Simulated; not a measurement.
What PBE and CCSD(T) cost for C12H8O3S2

C12H8O3S2 (SMILES Sc1ccc(-c2ccc(-c3ccc(S)o3)o2)o1) has 25 atoms, and is taken here as neutral and with spin multiplicity 1. A run at the CCSD(T)/def2-SVP level (286 basis functions) finished in 25 s, on one NVIDIA H100 GPU and 2 threads of an AMD EPYC 7R13 (Zen 3), building on an earlier run. Every run below took under a minute.

Neighbour distances include: C–S 1.75 Å, C–O 1.37 Å, C–C 1.38 to 1.43 Å, S–H 1.37 Å. Single points, run with an electronic-structure code. Settings: no search from other starts. Each run used one NVIDIA H100 GPU and 2 threads of an AMD EPYC 7R13 (Zen 3).

Method     Basis                      Energy (hartree)  Correlation energy (hartree)  HOMO–LUMO gap (eV)  Dipole (D)  Wall time  Notes
PBE-D4     def2-TZVP (587 functions)  −1483.27415       –                             2.27                1.47        11 s       density fitting; started from an earlier run; also forces
B97M-V     def2-TZVP (587 functions)  −1484.13779       –                             2.44                –           14 s       density fitting; started from an earlier run
r²SCAN-D4  def2-TZVP (587 functions)  −1483.96959       –                             2.42                –           13 s       density fitting; started from an earlier run
HF         STO-3G (101 functions)     −1461.35547       –                             9.88                –           12 s
HSE06-D4   def2-TZVP (587 functions)  −1483.29561       –                             3.02                1.55        16 s       density fitting; started from an earlier run; also forces
PBE0-D4    def2-TZVP (587 functions)  −1483.34571       –                             3.73                –           12 s       density fitting; started from an earlier run
B2PLYP     def2-TZVP (587 functions)  −1483.57022       –                             –                   –           13 s       25 frozen orbitals; density fitting; started from an earlier run
MP2        def2-TZVP (587 functions)  −1481.80286       −2.89343                      –                   –           20 s       25 frozen orbitals; started from an earlier run
RPA@PBE    def2-TZVP (587 functions)  −1483.19674       −4.46461                      –                   –           19 s       25 frozen orbitals; started from an earlier run
CCSD(T)    def2-SVP (286 functions)   −1480.40100       −2.53695                      –                   –           25 s       25 frozen orbitals; started from an earlier run

No ratio to PBE-D4/def2-TZVP is drawn for the higher levels, because of different settings or a start from an earlier run.

The CCSD(T)/def2-SVP run was launched with:
    dft run in.yaml --threads 2 --pin off --events-out ev --progress --plain --max-ram 32768MiB --backend cuda --devices 0, --max-vram 18GiB

Times are wall-clock times, each measured once on a shared host, where other jobs can slow it. Other jobs may have used the GPU too. The times of the program are those of a development build of December 2026. The results hold for the settings shown, and need not be converged.
